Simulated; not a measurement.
# How long does CAM-B3LYP take for OsSi2?

The system is a crystal of composition OsSi2. A run at the CAM-B3LYP level (6 atoms, 6×6×4 k mesh) took 99 s, on 4 threads of an Arm Neoverse V1. Every run below took under ten minutes.

Starting cell: 6 atoms, space group C2/m, edges of 4.574, 4.574 and 7.486 Å, angles of 117.2°, 117.2° and 38.3°, 14.16 Å³ per atom. Relaxations of cell and atoms, computed with an electronic-structure code. Settings: no spin polarisation. Hardware for each run: 1 thread of an Arm Neoverse V2.

| Method | Basis | k mesh | Relaxed volume (Å³/atom) | Gap (eV) | Wall time |
| --- | --- | --- | --- | --- | --- |
| PBE | PAW, 420 eV | 14×14×6 | 14.34 | none | 5.1 min |
| r²SCAN | PAW, 500 eV | 12×12×6 | 14.14 | none | 4.8 min |

No ratio is drawn from the two times, since the runs differ in settings.

Another cell: 6 atoms, space group C2/m, edges of 4.589, 4.589 and 7.476 Å, angles of 117.2°, 117.2° and 38°, 14.16 Å³ per atom. Single points with forces, stress and populations, run with an electronic-structure code. Settings: plane waves to 420 eV with PAW; a 6×6×4 k mesh; no spin polarisation. Each one ran with 4 threads of an Arm Neoverse V1.

| Method | Gap (eV) | Pressure (GPa) | Largest force (eV/Å) | Wall time | Notes |
| --- | --- | --- | --- | --- | --- |
| PBE | none | 2.7 | 0.024 | 2.5 s | also fields on a grid |
| CAM-B3LYP | 2.93 | −1.7 | 0.492 | 99 s | also DOS |

No cost ratio is given, since the runs differ in settings. CAM-B3LYP gives a gap of 2.93 eV where PBE gives none.

The CAM-B3LYP run was launched with `dft run input.yaml --threads 4 --pin off --max-ram 8192MiB --backend cpu --events-out ev --progress --plain --runs-dir out`.

Each time is the wall time of a single run on a host shared with other jobs, which makes it rough. The program was a development build of December 2026, and later builds may differ in speed. Gaps are read on the k mesh, which can miss the band edges. The results hold for the settings shown, and need not be converged.
